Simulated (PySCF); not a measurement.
# C6H14Si: results and run times by method

C6H14Si (SMILES C[SiH2]C1CCCC1) has 21 atoms, and is taken here as neutral and with spin multiplicity 1. An NMR calculation at the PBE0/pcSseg-1 level (196 basis functions) needed 53 s in PySCF, on 1 thread of an Intel Xeon Platinum 8259CL (Cascade Lake).

Neighbour distances: Si–C 1.90 Å, C–C 1.53 to 1.54 Å, Si–H 1.47 Å, C–H 1.09 to 1.10 Å. NMR calculations, run with PySCF 2.14.0 (with in-house routines). Settings: density fitting. Each one ran with 1 thread of an Intel Xeon Platinum 8259CL (Cascade Lake).
- LDA (6-31G*, 130 functions): 36 s; mean C shielding 170.0 ppm, mean H shielding 30.07 ppm, HOMO–LUMO gap 7.11 eV
- PBE0 (pcSseg-1, 196 functions): 53 s; mean C shielding 162.6 ppm, mean H shielding 30.14 ppm, HOMO–LUMO gap 9.20 eV
- X3LYP (pcSseg-1, 196 functions): 51 s; mean C shielding 156.8 ppm, mean H shielding 30.24 ppm, HOMO–LUMO gap 8.79 eV

No ratio to LDA/6-31G* is drawn for PBE0/pcSseg-1 or X3LYP/pcSseg-1, since the runs differ in settings.

Each time is the wall time of a single run on a shared host, where other jobs can slow it. The results hold for the settings shown, and need not be converged.
